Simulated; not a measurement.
# How long does CCSD(T) take for NSO2?

NSO2 (SMILES O=NS[O-]) has 4 atoms, and is taken here with a charge of −1 and with spin multiplicity 1. A run at the CCSD(T)/def2-SVPD level (93 basis functions) finished in 4.2 s, on 1 thread of an Arm Neoverse V2.

Neighbour distances: S–O 1.58 Å, N–S 1.73 Å, N–O 1.26 Å. Single points, run with an electronic-structure code. Each one ran with 1 thread of an Arm Neoverse V2.
- PBE0 (def2-TZVPD, 163 functions; also forces): 3.9 s; energy −603.10829 hartree, HOMO–LUMO gap 4.32 eV
- MP2 (def2-TZVPPD, 168 functions; 8 frozen orbitals): 3.9 s; energy −602.59098 hartree, correlation energy −0.89105 hartree
- CCSD(T) (def2-SVPD, 93 functions; 8 frozen orbitals): 4.2 s; energy −602.09287 hartree, correlation energy −0.78144 hartree

No ratio to PBE0/def2-TZVPD is drawn for MP2/def2-TZVPPD or CCSD(T)/def2-SVPD, since the runs differ in settings.

Another geometry was used too. Neighbour distances: S–O 1.51 Å, N–S 1.57 Å, N–O 1.26 Å. Single point, run with an electronic-structure code. Settings: def2-SVPD (93 functions); no search from other starts. r²SCAN-D4 took 1.6 s on 1 thread of an Arm Neoverse V2. Result: energy −602.96966 hartree.

The CCSD(T)/def2-SVPD run was launched with `dft run input.yaml --threads 1 --pin off --max-ram 2610MiB --events-out events.jsonl --progress --plain --runs-dir runs`.

Times are wall-clock times, each measured once on a host shared with other jobs, which makes it rough. The program was a development build of December 2026, and later builds may differ in speed. Unless noted, its times include a search for a lower state from other starts. Results belong to these settings; their convergence is not shown here.
